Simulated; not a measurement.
# The cost of calculations on C2F2HfN2O2

C2F2HfN2O2 (SMILES O=C=[N][Hf]([F])([F])[N]=C=O) has 9 atoms, and is taken here as neutral and with spin multiplicity 3, which need not be its ground state. A run at the CCSD(T)/def2-SVP level (144 basis functions) finished in 11 min, on 2 threads of an Arm Neoverse V1.

Neighbour distances: Hf–F 1.91 Å, Hf–N 2.17 Å, C–O 1.17 Å, C–N 1.22 Å. Single points, computed with an electronic-structure code. Settings: unrestricted; core potential. Each one ran with 2 threads of an Arm Neoverse V1.

| Method | Basis | Energy (hartree) | Correlation energy (hartree) | Wall time | Notes |
| --- | --- | --- | --- | --- | --- |
| MP2 | def2-TZVPP (304 functions) | −583.02925 | −1.91271 | 2.0 min | 8 frozen orbitals |
| CCSD(T) | def2-SVP (144 functions) | −581.99102 | −1.54558 | 11 min | 8 frozen orbitals |

No cost ratio is given, since the runs differ in settings.

Another geometry was used too. Neighbour distances: Hf–F 1.90 Å, Hf–N 2.03 Å, C–O 1.16 Å, C–N 1.21 Å. Single point, computed with an electronic-structure code. Settings: def2-SVPD (207 functions); unrestricted; core potential. PBE0 took 2.3 min on 2 threads of an Arm Neoverse V1. Result: energy −583.02939 hartree.

The CCSD(T)/def2-SVP run was launched with `dft run input.yaml --threads 2 --pin off --max-ram 6090MiB --events-out events.jsonl --progress --plain --runs-dir runs`.

Times are wall-clock times, each measured once on a shared host, where other jobs can slow it. The program was a development build of December 2026, and later builds may differ in speed. Unless noted, its times include a search for a lower state from other starts. The results hold for the settings shown, and need not be converged.
